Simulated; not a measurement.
# C4H4FN: results and run times by method

C4H4FN (SMILES N#CC=CCF) has 10 atoms, and is taken here as neutral and with spin multiplicity 1. A run at the r²SCAN-D4/def2-SVP level (104 basis functions) took 1.1 s, on 2 threads of an Intel Xeon Platinum 8488C (Sapphire Rapids). Every run below took under ten seconds.

Neighbour distances: C–F 1.37 Å, C–N 1.15 Å, C–C 1.33 to 1.49 Å, C–H 1.08 to 1.10 Å. Single points, computed with an electronic-structure code. Each run used 2 threads of an Intel Xeon Platinum 8488C (Sapphire Rapids).

| Method | Basis | Energy (hartree) | Wall time | Notes |
| --- | --- | --- | --- | --- |
| r²SCAN-D4 | def2-SVP (104 functions) | −308.97470 | 1.1 s | no search from other starts |
| HF | STO-3G (34 functions) | −303.65473 | 0.16 s |  |

No ratio is drawn from the two times, since the runs differ in settings.

The r²SCAN-D4/def2-SVP run was launched with `dft run input.yaml --threads 2 --pin off --max-ram 4350MiB --events-out events.jsonl --progress --plain --runs-dir runs`.

Each time is the wall time of a single run on a shared host, where other jobs can slow it. The program was a development build of December 2026, and later builds may differ in speed. Unless noted, its times include a search for a lower state from other starts. The results hold for the settings shown, and need not be converged.
